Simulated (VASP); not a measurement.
# How long does PBE0 take for Cs2SiF2?

The system is a crystal of composition Cs2SiF2. A run at the PBE0 level (10 atoms, 2×2×2 k mesh) needed 26 min in VASP, with 1 MPI rank on an Intel Xeon.

Cell: 10 atoms, space group Ibam, edges of 6.089, 8.304 and 8.304 Å, angles of 69.1°, 111.5° and 68.5°, 29.91 Å³ per atom. Single points with forces and stress, run with VASP 6.6.1. Settings: no spin polarisation. Each run used 1 MPI rank on an Intel Xeon.
- LDA (plane waves to 600 eV with PAW (Cs_sv, F, Si); 4×4×4 mesh): 6.5 min; no gap, pressure 0.0 GPa, largest force 0.626 eV/Å
- PBE (plane waves to 600 eV with PAW (Cs_sv, F, Si); 4×4×4 mesh): 6.0 min; no gap, pressure 2.7 GPa, largest force 0.965 eV/Å
- PBE0 (plane waves to 520 eV with PAW (Cs_sv, F, Si); 2×2×2 mesh; PRECFOCK = Fast): 26 min; no gap, pressure 1.9 GPa, largest force 1.091 eV/Å

No ratio to PBE is drawn for PBE0, since the runs differ in settings. The forces show that the atoms are well away from equilibrium. The time of PBE0 includes a first step with PBE, which took 1.7 min.

Each step of the PBE0 run was launched with `mpirun -np 1 vasp_std > vasp.out`.

Times are wall-clock times, each measured once on a host shared with other jobs, which makes it rough. The 2×2×2 mesh is coarse, and a denser one would cost more. The results hold for the settings shown, and need not be converged.
